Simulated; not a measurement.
Timings for C3H10BeSi: HF and r²SCAN

C3H10BeSi has 15 atoms, and is taken here as neutral and with spin multiplicity 1. A run at the r²SCAN-D4/def2-SVP level (119 basis functions) took 2.9 s, on 2 threads of an Intel Xeon at 2.7 GHz. Every run below took under ten seconds.

Neighbour distances include: Si–C 1.90 Å, C–C 1.53 to 1.55 Å, Be–C 1.70 to 2.05 Å, Si–H 1.46 to 1.47 Å. Single points, run with an electronic-structure code. Hardware for each run: 2 threads of an Intel Xeon at 2.7 GHz.

Method     Basis                     Energy (hartree)  Wall time  Notes
r²SCAN-D4  def2-SVP (119 functions)  −424.21782        2.9 s      no search from other starts
HF         STO-3G (39 functions)     −418.05780        0.41 s

No ratio is drawn from the two times, since the runs differ in settings.

The r²SCAN-D4/def2-SVP run was launched with:
    dft run input.yaml --threads 2 --pin off --max-ram 4350MiB --events-out events.jsonl --progress --plain --runs-dir runs

Times are wall-clock times, each measured once on a host shared with other jobs, which makes it rough. The times of the program are those of a development build of December 2026. Unless noted, its times include a search for a lower state from other starts. The results hold for the settings shown, and need not be converged.
